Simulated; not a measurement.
# C4H9LiN2 at 11 levels of theory: results, times and hardware

C4H9LiN2 has 16 atoms, and is taken here as neutral and with spin multiplicity 1. A run at the CCSD(T)/def2-SVP level (138 basis functions) took 22 s, on 4 threads of an Arm Neoverse V2.

Neighbour distances include: C–N 1.33 to 1.43 Å, C–C 1.51 Å, Li–N 1.87 Å, Li–C 2.19 Å. Single points, run with an electronic-structure code. Hardware for each run: 4 threads of an Arm Neoverse V2.

| Method | Basis | Energy (hartree) | Correlation energy (hartree) | HOMO–LUMO gap (eV) | Dipole (D) | Wall time | Notes |
| --- | --- | --- | --- | --- | --- | --- | --- |
| BLYP-D4 | def2-TZVPP (331 functions) | −274.90735 | – | 2.70 | – | 3.6 s |  |
| revPBE-D4 | def2-TZVPP (331 functions) | −274.95808 | – | 2.71 | – | 3.6 s |  |
| B97M-V | def2-TZVPP (331 functions) | −275.01342 | – | 3.19 | – | 16 s |  |
| r²SCAN-D4 | def2-TZVPP (331 functions) | −274.84159 | – | 3.72 | 2.30 | 7.5 s | also forces |
| BHLYP-D4 | def2-TZVPP (331 functions) | −274.84472 | – | 5.84 | – | 4.9 s |  |
| HSE06-D4 | def2-TZVPP (331 functions) | −274.65446 | – | 3.82 | – | 4.8 s |  |
| PBE0-D4 | def2-TZVPP (331 functions) | −274.67146 | – | 4.49 | – | 4.7 s |  |
| B2PLYP | def2-TZVPP (331 functions) | −274.76087 | – | – | – | 11 s | 6 frozen orbitals |
| MP2 | def2-TZVPP (331 functions) | −274.32476 | −1.14368 | – | – | 6.5 s | 6 frozen orbitals |
| RPA@PBE | def2-TZVPP (331 functions) | −274.98754 | −1.87284 | – | – | 12 s | 6 frozen orbitals |
| CCSD(T) | def2-SVP (138 functions) | −273.87828 | −0.99674 | – | – | 22 s | 6 frozen orbitals |

At the same numerical settings on the same kind of machine, B2PLYP/def2-TZVPP took about 3.0 times as long as BLYP-D4/def2-TZVPP, MP2/def2-TZVPP about 1.8 times and RPA@PBE/def2-TZVPP about 3.2 times. No ratio to BLYP-D4/def2-TZVPP is drawn for r²SCAN-D4/def2-TZVPP or CCSD(T)/def2-SVP, since the runs differ in settings.

The CCSD(T)/def2-SVP run was launched with `dft run in.yaml --threads 4 --pin off --events-out ev --progress --plain --max-ram 11315MiB`.

Each time is the wall time of a single run on a shared host, where other jobs can slow it. The program was a development build of December 2026, and later builds may differ in speed. Unless noted, its times include a search for a lower state from other starts. Results belong to these settings; their convergence is not shown here.
